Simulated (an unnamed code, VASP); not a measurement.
# MnPt at 2 levels of theory: results, times and hardware

The system is a crystal of composition MnPt. A relaxation of cell and atoms at the r²SCAN level (2 atoms, 6×6×6 k mesh) needed 2.7 min in VASP, with 1 MPI rank on an AMD EPYC 7R13 (Zen 3).

Starting cell: 2 atoms, space group Pm-3m, edges of 3.047 Å, angles of 90°, 14.15 Å³ per atom. Relaxation of cell and atoms, computed with VASP 6.6.1. Further output: populations. Settings: plane waves to 600 eV with PAW (Mn_pv, Pt); a 6×6×6 k mesh; spin-polarised. r²SCAN took 2.7 min with 1 MPI rank on an AMD EPYC 7R13 (Zen 3). Result: relaxed volume 15.05 Å³/atom, no gap, net moment 4.70 μB.

The time of r²SCAN includes a first step with PBE, which took 14 s.

Starting cell: 2 atoms, space group Pm-3m, edges of 3.123 Å, angles of 90°, 15.23 Å³ per atom. Relaxation of cell and atoms, computed with the unnamed code. Further output: populations. Settings: plane waves to 420 eV with PAW; an 18×18×18 k mesh; spin-polarised; PBE. Result: relaxed volume 15.23 Å³/atom, no gap, net moment 4.45 μB.

Each step of the r²SCAN run was launched with `mpirun -np 1 vasp_std > vasp.out`.

Each time is the wall time of a single run on a host shared with other jobs, which makes it rough. Results belong to these settings; their convergence is not shown here.
